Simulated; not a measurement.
# Timings for C2H11NSSi2: r²SCAN, CCSD(T) and more

C2H11NSSi2 (SMILES CN[SiH2]S[SiH2]C) has 17 atoms, and is taken here as neutral and with spin multiplicity 1. A run at the CCSD(T)/def2-SVP level (151 basis functions) needed 28 s, on 4 threads of an Arm Neoverse V1. Every run below took under a minute.

Neighbour distances include: Si–S 2.17 to 2.18 Å, Si–N 1.73 Å, Si–C 1.88 Å, C–N 1.45 Å. Single points, computed with an electronic-structure code. Hardware for each run: 4 threads of an Arm Neoverse V1.
- MP2 (def2-TZVPP, 373 functions; 18 frozen orbitals): 12 s; energy −1113.15971 hartree, correlation energy −0.99486 hartree
- CCSD(T) (def2-SVP, 151 functions; 18 frozen orbitals): 28 s; energy −1112.56366 hartree, correlation energy −0.89888 hartree

No cost ratio is given, since the runs differ in settings.

Another geometry was used too. Neighbour distances include: Si–S 2.14 to 2.15 Å, Si–N 1.70 Å, Si–C 1.89 Å, C–N 1.44 Å. Single point, computed with an electronic-structure code. Settings: def2-SVP (151 functions); no search from other starts. r²SCAN-D4 took 2.4 s on 4 threads of an Arm Neoverse V1. Result: energy −1114.26372 hartree.

The CCSD(T)/def2-SVP run was launched with `dft run input.yaml --threads 4 --pin off --max-ram 7830MiB --events-out events.jsonl --progress --plain --runs-dir runs`.

Each time is the wall time of a single run on a shared host, where other jobs can slow it. The program was a development build of December 2026, and later builds may differ in speed. Unless noted, its times include a search for a lower state from other starts. The results hold for the settings shown, and need not be converged.
